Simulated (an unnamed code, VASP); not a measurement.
# What PBE and G₀W₀@PBE cost for PbO

The system is a crystal of composition PbO. A run at the G₀W₀@PBE level (2 atoms, 4×4×4 k mesh) took 2.6 min in VASP, with 1 MPI rank on an Intel Xeon.

Cell: 2 atoms, space group Pm-3m, edges of 3.179 Å, angles of 90°, 16.07 Å³ per atom. Single points, computed with VASP 6.6.1. Settings: no spin polarisation.

| Method | Basis | k mesh | Gap (eV) | Pressure (GPa) | Wall time | Hardware | Notes |
| --- | --- | --- | --- | --- | --- | --- | --- |
| PBE | PAW (O, Pb_d), 520 eV | 8×8×8 | 0.40 | 3.2 | 11 s | 1 MPI rank, Intel Xeon 6975P-C (Granite Rapids) |  |
| r²SCAN | PAW (O, Pb_d), 520 eV | 8×8×8 | 0.41 | 0.2 | 35 s | 1 MPI rank, Intel Xeon 6975P-C (Granite Rapids) |  |
| HSE06 | PAW (O, Pb_d), 520 eV | 4×4×4 | 0.39 | −1.2 | 2.6 min | 1 MPI rank, Intel Xeon 6975P-C (Granite Rapids) |  |
| HSE06 | PAW (O, Pb_d), 520 eV | 6×6×6 | 0.30 | −0.8 | 26 min | 1 MPI rank, AMD EPYC (Zen 5) |  |
| PBE0 | PAW (O, Pb_d), 520 eV | 6×6×6 | 0.68 | −0.9 | 25 min | 1 MPI rank, Intel Xeon 6975P-C (Granite Rapids) | also fields on a grid |
| G₀W₀@LDA | PAW (O_GW, Pb_d_GW), 500 eV | 4×4×4 | 0.64 | – | 72 s | 1 MPI rank, Intel Xeon | 71 bands; screening to 80 eV; PRECFOCK = Fast |
| G₀W₀@PBE | PAW (O_GW, Pb_d_GW), 500 eV | 4×4×4 | 0.52 | – | 2.6 min | 1 MPI rank, Intel Xeon | 131 bands; screening to 150 eV; PRECFOCK = Fast |

With matching settings and hardware, r²SCAN took about 3.3 times as long as PBE. No ratio to PBE is drawn for the other higher levels, since the runs differ in hardware or settings. The 0.64 eV of G₀W₀@LDA is a quasiparticle gap; its starting point has 0.67 eV. The times of r²SCAN, HSE06 (4×4×4 mesh), HSE06 (6×6×6 mesh) and PBE0 include a first step with PBE, which took 10 s, 2.7 s, 7.3 s and 9.6 s. Of the 2.6 min for G₀W₀@PBE, the GW step itself took 2.2 min. A busy host probably lengthened the run of PBE0.

Starting cell: 2 atoms, space group Pm-3m, edges of 3.215 Å, angles of 90°, 16.61 Å³ per atom. Relaxations of cell and atoms, computed with the unnamed code. Settings: an 8×8×8 k mesh; no spin polarisation. Each run used 2 threads of an Arm Neoverse N1.

| Method | Basis | Relaxed volume (Å³/atom) | Gap (eV) |
| --- | --- | --- | --- |
| PBEsol | PAW, 420 eV | 15.76 | 0.42 |
| r²SCAN | PAW, 500 eV | 16.07 | 0.41 |

Starting cell: 2 atoms, space group Pm-3m, edges of 3.179 Å, angles of 90°, 16.07 Å³ per atom. Relaxation of cell and atoms, computed with VASP 6.6.1. Settings: plane waves to 600 eV with PAW (O, Pb_d); a 6×6×6 k mesh; no spin polarisation. HSE06 took 80 min with 1 MPI rank on an Intel Xeon. Result: relaxed volume 15.95 Å³/atom, gap 0.31 eV.

The time of HSE06 includes a first step with PBE, which took 7.9 s.

Each step of the G₀W₀@PBE run was launched with `mpirun -np 1 vasp_std > vasp.out`.

Each time is the wall time of a single run on a shared host, where other jobs can slow it. The unnamed code was a development build of December 2026. Gaps are read on the k mesh, which can miss the band edges. Results belong to these settings; their convergence is not shown here.
